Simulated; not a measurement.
What PBE and r²SCAN cost for CsB3H8

The system is a periodic cell of composition CsB3H8. A run at the r²SCAN level (24 atoms, 4×5×5 k mesh) took 1.9 min, on 1 thread of an Arm Neoverse V2. Every run below took under five minutes.

Cell: 24 atoms, space group Ama2, edges of 9.498, 5.847 and 5.847 Å, angles of 98.7°, 90° and 90°, 13.37 Å³ per atom. Single points with forces and stress, computed with an electronic-structure code. Settings: no spin polarisation.

Method  Basis        k mesh  Gap (eV)  Pressure (GPa)  Largest force (eV/Å)  Wall time  Hardware                   Notes
PBE     PAW, 420 eV  2×4×4   5.95      −0.2            0.235                 15 s       1 thread, Arm Neoverse V1
r²SCAN  PAW, 500 eV  4×5×5   6.45      −1.1            0.411                 1.9 min    1 thread, Arm Neoverse V2  also populations, fields on a grid and field gradients

No cost ratio is given, since the runs differ in hardware and settings.

The r²SCAN run was launched with:
    dft run input.yaml --threads 1 --pin off --max-ram 2560MiB --backend cpu --events-out ev --progress --plain --runs-dir out

Times are wall-clock times, each measured once on a shared host, where other jobs can slow it. The program was a development build of December 2026, and later builds may differ in speed. Gaps are read on the k mesh, which can miss the band edges. Results belong to these settings; their convergence is not shown here.
